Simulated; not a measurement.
The cost of calculations on C3H7B2F2N

C3H7B2F2N (SMILES [BH3-][N+]#CCCB(F)F) has 15 atoms, and is taken here as neutral and with spin multiplicity 1. A run at the r²SCAN-D4/def2-SVP level (147 basis functions) took 1.5 s, on 4 threads of an Arm Neoverse V2. Every run below took under ten seconds.

Neighbour distances include: B–F 1.31 Å, C–N 1.15 Å, C–C 1.44 to 1.54 Å, B–N 1.46 Å. Single points, run with an electronic-structure code. Hardware for each run: 4 threads of an Arm Neoverse V2.

Method     Basis                     Energy (hartree)  Wall time  Notes
r²SCAN-D4  def2-SVP (147 functions)  −422.22846        1.5 s      no search from other starts
HF         STO-3G (47 functions)     −414.95116        0.16 s

No ratio is drawn from the two times, since the runs differ in settings.

The r²SCAN-D4/def2-SVP run was launched with:
    dft run input.yaml --threads 4 --pin off --max-ram 7830MiB --events-out events.jsonl --progress --plain --runs-dir runs

Times are wall-clock times, each measured once on a host shared with other jobs, which makes it rough. The times of the program are those of a development build of December 2026. Unless noted, its times include a search for a lower state from other starts. The results hold for the settings shown, and need not be converged.
